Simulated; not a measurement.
# The cost of calculations on C7H6S2

C7H6S2 (SMILES C#Cc1csc(S)c1C) has 15 atoms, and is taken here as neutral and with spin multiplicity 1. A run at the CCSD(T)/def2-SVP level (164 basis functions) needed 61 s, on 4 threads of an Arm Neoverse V1. Every run below took under five minutes.

Neighbour distances: C–S 1.71 to 1.76 Å, C–C 1.22 to 1.49 Å, S–H 1.36 Å, C–H 1.07 to 1.10 Å. Single points, run with an electronic-structure code. Each one ran with 4 threads of an Arm Neoverse V1.

| Method | Basis | Energy (hartree) | Correlation energy (hartree) | Wall time | Notes |
| --- | --- | --- | --- | --- | --- |
| MP2 | def2-TZVPP (385 functions) | −1065.12507 | −1.45720 | 17 s | 17 frozen orbitals |
| CCSD(T) | def2-SVP (164 functions) | −1064.38499 | −1.29168 | 61 s | 17 frozen orbitals |

No ratio is drawn from the two times, since the runs differ in settings.

Another geometry was used too. Neighbour distances: C–S 1.72 to 1.76 Å, C–C 1.20 to 1.49 Å, S–H 1.33 Å, C–H 1.05 to 1.09 Å. Single point, computed with an electronic-structure code. Settings: def2-SVP (164 functions); no search from other starts. r²SCAN-D4 took 2.8 s on 4 threads of an Arm Neoverse V1. Result: energy −1066.00492 hartree.

The CCSD(T)/def2-SVP run was launched with `dft run input.yaml --threads 4 --pin off --max-ram 7830MiB --events-out events.jsonl --progress --plain --runs-dir runs`.

Times are wall-clock times, each measured once on a shared host, where other jobs can slow it. The program was a development build of December 2026, and later builds may differ in speed. Unless noted, its times include a search for a lower state from other starts. Results belong to these settings; their convergence is not shown here.
